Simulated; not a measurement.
# The cost of calculations on CGaSi

CGaSi has 3 atoms, and is taken here as neutral and with spin multiplicity 6, which need not be its ground state. A run at the CCSDT(Q)/cc-pVTZ level (107 basis functions) needed 29 s, on one NVIDIA H100 GPU and 2 threads of an AMD EPYC 7R13 (Zen 3).

Neighbour distances: Ga–Si 2.52 Å, Si–C 1.75 Å. Single points, computed with an electronic-structure code. Settings: cc-pVTZ (107 functions).

| Method | Energy (hartree) | Correlation energy (hartree) | Dipole (D) | Wall time | Hardware | Notes |
| --- | --- | --- | --- | --- | --- | --- |
| PBE | −2251.72988 | – | – | 1.4 s | 1 × NVIDIA H100 + 2 threads, AMD EPYC 7R13 (Zen 3) | unrestricted |
| r²SCAN | −2252.15683 | – | 0.95 | 4.4 s | 1 × NVIDIA H100 + 2 threads, AMD EPYC 7R13 (Zen 3) | unrestricted; also forces |
| HF | −2249.88871 | – | – | 7.5 s | 1 thread, AMD EPYC 7R13 (Zen 3) | unrestricted |
| B3LYP | −2252.27836 | – | – | 2.7 s | 1 × NVIDIA H100 + 2 threads, AMD EPYC 7R13 (Zen 3) | unrestricted |
| r²SCAN0 | −2252.12116 | – | – | 2.3 s | 1 × NVIDIA H100 + 2 threads, AMD EPYC 7R13 (Zen 3) | unrestricted |
| ωB97M-V | −2252.06794 | – | 1.02 | 7.5 s | 1 × NVIDIA H100 + 2 threads, AMD EPYC 7R13 (Zen 3) | unrestricted; also forces |
| B2PLYP | −2251.63890 | – | – | 4.7 s | 1 × NVIDIA H100 + 2 threads, AMD EPYC 7R13 (Zen 3) | 20 frozen orbitals; unrestricted |
| RPA@PBE | −2250.28427 | −0.46005 | – | 2.1 s | 1 × NVIDIA H100 + 2 threads, AMD EPYC 7R13 (Zen 3) | 20 frozen orbitals; unrestricted |
| CCSD(T) | −2250.14325 | −0.26076 | – | 38 s | 1 × NVIDIA H100 + 2 threads, AMD EPYC 7R13 (Zen 3) | 20 frozen orbitals; restricted open-shell; also forces |
| CCSDT(Q) | −2250.14883 | −0.26012 | – | 29 s | 1 × NVIDIA H100 + 2 threads, AMD EPYC 7R13 (Zen 3) | 20 frozen orbitals; unrestricted |

No ratio to PBE is drawn for the higher levels, because of different settings or searches for a lower state. The T1 diagnostic reaches 0.091, so coupled cluster is less dependable here than usual.

The CCSDT(Q) run was launched with `dft run in.yaml --threads 2 --pin off --events-out ev --progress --plain --max-ram 16896MiB --backend cuda --devices 0, --max-vram 18GiB`.

Times are wall-clock times, each measured once on a shared host, where other jobs can slow it. Other jobs may have used the GPU too. The times of the program are those of a development build of December 2026. Unless noted, its times include a search for a lower state from other starts. Results belong to these settings; their convergence is not shown here.
